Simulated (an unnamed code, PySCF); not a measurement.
# What PBE and CCSD(T) cost for C2BrF5

C2BrF5 (SMILES FC(F)(F)C(F)(F)Br) has 8 atoms, and is taken here as neutral and with spin multiplicity 1. A run at the CCSD(T)/def2-TZVPP level (265 basis functions) took 14 s in the unnamed code, on one NVIDIA H100 GPU and 2 threads of an AMD EPYC 7R13 (Zen 3).

Neighbour distances: C–Br 1.93 Å, C–F 1.32 to 1.33 Å, C–C 1.55 Å. Single points, computed with the unnamed code.

| Method | Basis | Energy (hartree) | Correlation energy (hartree) | HOMO–LUMO gap (eV) | Dipole (D) | Wall time | Hardware | Notes |
| --- | --- | --- | --- | --- | --- | --- | --- | --- |
| LDA | def2-TZVPP (265 functions) | −3142.46805 | – | 5.74 | – | 2.2 s | 2 threads, AMD EPYC 7R13 (Zen 3) |  |
| revPBE-D4 | def2-TZVPP (265 functions) | −3149.44528 | – | 5.85 | – | 3.5 s | 2 threads, AMD EPYC 7R13 (Zen 3) |  |
| B97M-V | def2-TZVPP (265 functions) | −3149.19816 | – | 6.61 | – | 15 s | 2 threads, AMD EPYC 7R13 (Zen 3) |  |
| r²SCAN-D4 | def2-TZVPP (265 functions) | −3149.58756 | – | 6.37 | 0.36 | 9.0 s | 2 threads, AMD EPYC 7R13 (Zen 3) | also forces |
| BHLYP-D4 | def2-TZVPP (265 functions) | −3149.60611 | – | 10.56 | – | 7.0 s | 2 threads, AMD EPYC 7R13 (Zen 3) |  |
| HSE06-D4 | def2-TZVPP (265 functions) | −3148.97082 | – | 7.45 | – | 8.0 s | 2 threads, AMD EPYC 7R13 (Zen 3) |  |
| PBE0-D4 | def2-TZVPP (265 functions) | −3148.98973 | – | 8.24 | – | 7.0 s | 2 threads, AMD EPYC 7R13 (Zen 3) |  |
| B2PLYP | def2-TZVPP (265 functions) | −3149.12861 | – | – | – | 13 s | 2 threads, AMD EPYC 7R13 (Zen 3) | 16 frozen orbitals |
| MP2 | def2-QZVPP (488 functions) | −3147.94890 | −2.28351 | – | – | 6.5 s | 1 × NVIDIA H100 + 2 threads, AMD EPYC 7R13 (Zen 3) | 16 frozen orbitals |
| RPA@PBE | def2-TZVPP (265 functions) | −3148.18817 | −2.70630 | – | – | 12 s | 2 threads, AMD EPYC 7R13 (Zen 3) | 16 frozen orbitals |
| CCSD(T) | def2-TZVPP (265 functions) | −3147.48295 | −1.89132 | – | – | 14 s | 1 × NVIDIA H100 + 2 threads, AMD EPYC 7R13 (Zen 3) | 16 frozen orbitals |

At the same numerical settings on the same kind of machine, PBE0-D4/def2-TZVPP took about 3.2 times as long as LDA/def2-TZVPP, B2PLYP/def2-TZVPP about 5.8 times and RPA@PBE/def2-TZVPP about 5.6 times. No ratio to LDA/def2-TZVPP is drawn for r²SCAN-D4/def2-TZVPP, MP2/def2-QZVPP or CCSD(T)/def2-TZVPP, since the runs differ in hardware or settings.

Neighbour distances: C–Br 1.93 Å, C–F 1.32 to 1.33 Å, C–C 1.55 Å. Single points, computed with PySCF 2.14.0. Settings: def2-SVP (130 functions). Each run used 1 thread of an Intel Xeon at 2.7 GHz.

| Method | Energy (hartree) | HOMO–LUMO gap (eV) | Dipole (D) | Notes |
| --- | --- | --- | --- | --- |
| PBE | −3147.89354 | 5.95 | 0.27 |  |
| r²SCAN | −3148.57406 | 6.48 | 0.33 |  |
| B3LYP | −3148.84323 | 7.83 | 0.51 |  |
| B2PLYP | −3147.98213 | – | – | 16 frozen orbitals |

Neighbour distances at the start: C–Br 1.96 Å, C–F 1.34 Å, C–C 1.56 Å. Geometry optimisations, run with the unnamed code. Each run used 4 threads of an AMD EPYC (Zen 3).

| Method | Basis | Energy (hartree) | Dipole (D) | Wall time |
| --- | --- | --- | --- | --- |
| PBE-D4 | def2-SVP (130 functions) | −3147.90284 | 0.27 | 16 s |
| r²SCAN-D4 | def2-TZVPP (265 functions) | −3149.58789 | 0.40 | 93 s |
| HF | def2-SVP (130 functions) | −3144.56155 | 0.75 | 30 s |
| PBE0-D4 | def2-TZVPP (265 functions) | −3148.98973 | 0.51 | 2.0 min |

No ratio to PBE-D4/def2-SVP is drawn for r²SCAN-D4/def2-TZVPP or PBE0-D4/def2-TZVPP, since the runs differ in settings.

The CCSD(T)/def2-TZVPP run was launched with `dft run in.yaml --threads 2 --pin off --events-out ev --progress --plain --max-ram 22528MiB --backend cuda --devices 0, --max-vram 18GiB`.

Each time is the wall time of a single run on a host shared with other jobs, which makes it rough. Other jobs may have used the GPU too. The times of the unnamed code are those of a development build of December 2026. Unless noted, its times include a search for a lower state from other starts. The results hold for the settings shown, and need not be converged.
